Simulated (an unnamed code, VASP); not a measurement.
# Al8O12 at 2 levels of theory: results, times and hardware

The system is a slab of composition Al8O12. A relaxation of the atoms at the r²SCAN level (20 atoms, 6×6×1 k mesh) finished in 2.0 min in the unnamed code, on 4 threads of an Arm Neoverse V1.

Starting cell: 20 atoms, edges of 4.762, 5.123 and 19.612 Å, angles of 90°. Relaxation of the atoms, computed with the unnamed code. Further output: fields on a grid. Settings: plane waves to 500 eV with PAW (an earlier set); a 6×6×1 k mesh; no spin polarisation. r²SCAN took 2.0 min on 4 threads of an Arm Neoverse V1. Result: gap 4.83 eV.

Another structure of this composition, at the start: 20 atoms, edges of 4.811, 5.177 and 19.670 Å, angles of 90°. Relaxation of the atoms, run with VASP 6.6.1. Settings: plane waves to 520 eV with PAW (Al, O); a 4×4×1 k mesh; no spin polarisation; PBE. Result: gap 3.98 eV.

The r²SCAN run was launched with `dft run input.yaml --threads 4 --pin off --max-ram 12288MiB --backend cpu --events-out ev --progress --plain --runs-dir out`.

Each time is the wall time of a single run on a host shared with other jobs, which makes it rough. The times of the unnamed code are those of a development build of December 2026. Gaps lie between the cell's highest filled and lowest empty level on the k mesh. Results belong to these settings; their convergence is not shown here.
